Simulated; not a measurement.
# Timings for H2SeSO2: revPBE and PBE0

H2SeSO2 (SMILES O[Se]OS) has 6 atoms, and is taken here as neutral and with spin multiplicity 1. A geometry optimisation at the PBE0-D4/def2-SVP level (88 basis functions) took 65 s, on 1 thread of an Intel Xeon at 2.5 GHz (Skylake/Cascade Lake). Every run below took under five minutes.

Neighbour distances at the start: Se–O 1.77 to 1.86 Å, S–O 1.65 Å, S–H 1.35 Å, O–H 0.96 Å. Geometry optimisations, computed with an electronic-structure code. Settings: def2-SVP (88 functions).

| Method | Energy (hartree) | Dipole (D) | Wall time | Hardware |
| --- | --- | --- | --- | --- |
| revPBE | −2950.47385 | 2.73 | 3.9 s | 2 threads, AMD EPYC 9R45 (Zen 5) |
| PBE0-D4 | −2950.20317 | 2.90 | 65 s | 1 thread, Intel Xeon at 2.5 GHz (Skylake/Cascade Lake) |

No ratio is drawn from the two times, since the runs differ in hardware and settings.

The PBE0-D4 run was launched with `dft run input.yaml --threads 1 --pin off --max-ram 2048MiB --backend cpu --events-out ev --progress --plain --runs-dir out`.

Each time is the wall time of a single run on a shared host, where other jobs can slow it. The times of the program are those of a development build of December 2026. Unless noted, its times include a search for a lower state from other starts. The results hold for the settings shown, and need not be converged.
